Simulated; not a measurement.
# How long does CCSD(T) take for C3H6Na?

C3H6Na has 10 atoms, and is taken here with a charge of +1 and with spin multiplicity 1. A run at the CCSD(T)/def2-TZVP level (161 basis functions) took 40 s, on 2 threads of an Arm Neoverse V1.

Neighbour distances: Na–C 3.01 Å, C–C 1.35 to 1.50 Å, C–H 1.10 Å. Single points, run with an electronic-structure code. Each run used 2 threads of an Arm Neoverse V1.
- PBE0 (def2-TZVPD, 200 functions; also forces): 5.7 s; energy −279.80169 hartree, HOMO–LUMO gap 6.05 eV
- CCSD(T) (def2-TZVP, 161 functions; 4 frozen orbitals): 40 s; energy −279.52640 hartree, correlation energy −0.71781 hartree

No ratio is drawn from the two times, since the runs differ in settings.

Another geometry was used too. Neighbour distances: Na–C 2.95 Å, C–C 1.33 to 1.48 Å, C–H 1.08 to 1.09 Å. Single point, computed with an electronic-structure code. Settings: def2-SVP (87 functions); no search from other starts. r²SCAN-D4 took 1.7 s on 2 threads of an Arm Neoverse V1. Result: energy −279.75857 hartree.

The CCSD(T)/def2-TZVP run was launched with `dft run input.yaml --threads 2 --pin off --max-ram 4350MiB --events-out events.jsonl --progress --plain --runs-dir runs`.

Times are wall-clock times, each measured once on a host shared with other jobs, which makes it rough. The times of the program are those of a development build of December 2026. Unless noted, its times include a search for a lower state from other starts. Results belong to these settings; their convergence is not shown here.
